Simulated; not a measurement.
What PBE and r²SCAN cost for Ga62PO96

The system is a supercell of composition Ga62PO96 with a charge of +1 per cell. A run at the r²SCAN level (159 atoms, 1×1×1 k mesh) took 9.2 s, on one NVIDIA H100 GPU and 4 threads of an AMD EPYC 7R13 (Zen 3). Every run below took under ten seconds.

Cell: 159 atoms, edges of 12.456, 12.333 and 11.754 Å, angles of 90°, 103.7° and 90°, 11.03 Å³ per atom. Single points with forces, run with an electronic-structure code. Settings: a 1×1×1 k mesh; no spin polarisation. Hardware for each run: one NVIDIA H100 GPU and 4 threads of an AMD EPYC 7R13 (Zen 3).

Method  Basis                         Gap (eV)  Largest force (eV/Å)  Wall time  Notes
PBE     PAW (an earlier set), 420 eV  0.03      0.018                 4.0 s      started from an earlier run
r²SCAN  PAW (an earlier set), 500 eV  0.03      0.441                 9.2 s

No cost ratio is given, since the runs differ in settings.

Each time is the wall time of a single run on a shared host, where other jobs can slow it. Other jobs may have used the GPU too. The times of the program are those of a development build of December 2026. Gaps lie between the cell's highest filled and lowest empty level on the k mesh. The results hold for the settings shown, and need not be converged.
